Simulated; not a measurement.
# How long does B2PLYP take for SiF2?

SiF2 has 3 atoms, and is taken here with a charge of +1 and with spin multiplicity 4, which need not be its ground state. A run at the B2PLYP/def2-QZVPP level (184 basis functions) finished in 69 s, on 1 thread of an Arm Neoverse V2. Every run below took under five minutes.

Neighbour distances: Si–F 1.60 Å. Single points, computed with an electronic-structure code.

| Method | Basis | Energy (hartree) | Correlation energy (hartree) | Wall time | Hardware | Notes |
| --- | --- | --- | --- | --- | --- | --- |
| BLYP | def2-QZVPP (184 functions) | −488.73404 | – | 26 s | 1 thread, Arm Neoverse V2 | unrestricted |
| PBE | def2-QZVPP (184 functions) | −488.40362 | – | 26 s | 1 thread, Arm Neoverse V2 | unrestricted |
| B97M-V | def2-QZVPP (184 functions) | −488.57072 | – | 1.8 min | 1 thread, Arm Neoverse V2 | unrestricted |
| r²SCAN | def2-QZVPP (184 functions) | −488.62892 | – | 66 s | 1 thread, Arm Neoverse V2 | unrestricted |
| HF | def2-QZVPP (184 functions) | −487.42313 | – | 26 s | 1 thread, Arm Neoverse V2 | unrestricted |
| B3LYP | def2-QZVPP (184 functions) | −488.73730 | – | 14 s | 1 thread, Arm Neoverse V2 | unrestricted |
| PBE0 | def2-QZVPP (184 functions) | −488.40696 | – | 15 s | 1 thread, Arm Neoverse V2 | unrestricted |
| ωB97M-V | def2-QZVPP (184 functions) | −488.63381 | – | 52 s | 1 thread, Arm Neoverse V2 | unrestricted |
| B2PLYP | def2-QZVPP (184 functions) | −488.49224 | – | 69 s | 1 thread, Arm Neoverse V2 | 7 frozen orbitals; unrestricted |
| MP2 | cc-pVDZ (46 functions) | −487.66231 | −0.38611 | 5.0 s | 1 thread, Arm Neoverse V1 | no frozen orbitals; restricted open-shell |
| RPA@PBE | cc-pVDZ (46 functions) | −487.90045 | −0.70414 | 14 s | 1 thread, Arm Neoverse V1 | 7 frozen orbitals; unrestricted |

No ratio to PBE/def2-QZVPP is drawn for the higher levels, because of different hardware or settings or searches for a lower state.

The B2PLYP/def2-QZVPP run was launched with `dft run in.yaml --threads 1 --pin off --events-out ev --progress --plain --max-ram 2393MiB`.

Times are wall-clock times, each measured once on a shared host, where other jobs can slow it. The program was a development build of December 2026, and later builds may differ in speed. Unless noted, its times include a search for a lower state from other starts. The results hold for the settings shown, and need not be converged.
